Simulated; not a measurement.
# The cost of calculations on BSi3

BSi3 has 4 atoms, and is taken here as neutral and with spin multiplicity 2. A run at the CCSD(T)/def2-TZVPPD level (181 basis functions) finished in 67 s, on 2 threads of an Arm Neoverse V2, building on an earlier run. Every run below took under five minutes.

Neighbour distances: Si–Si 2.39 Å, B–Si 1.89 to 2.07 Å. Single points, run with an electronic-structure code. Settings: unrestricted; no search from other starts; started from an earlier run. Each one ran with 2 threads of an Arm Neoverse V2.
- PBE-D4 (def2-TZVPD, 166 functions): 9.5 s; energy −892.75975 hartree
- r²SCAN-D4 (def2-TZVPD, 166 functions): 21 s; energy −893.12584 hartree
- PBE0-D4 (def2-TZVPD, 166 functions): 8.0 s; energy −892.83000 hartree
- CCSD(T) (def2-TZVPPD, 181 functions; 16 frozen orbitals): 67 s; energy −891.80819 hartree, correlation energy −0.44849 hartree

No ratio to PBE-D4/def2-TZVPD is drawn for r²SCAN-D4/def2-TZVPD, PBE0-D4/def2-TZVPD or CCSD(T)/def2-TZVPPD, because of different settings or a start from an earlier run. ⟨S²⟩ of the unrestricted determinant reaches 0.91, against 0.75 for a pure spin state.

The CCSD(T)/def2-TZVPPD run was launched with `dft run in.yaml --threads 2 --pin off --events-out ev --progress --plain --max-ram 4352MiB`.

Times are wall-clock times, each measured once on a shared host, where other jobs can slow it. The program was a development build of December 2026, and later builds may differ in speed. The results hold for the settings shown, and need not be converged.
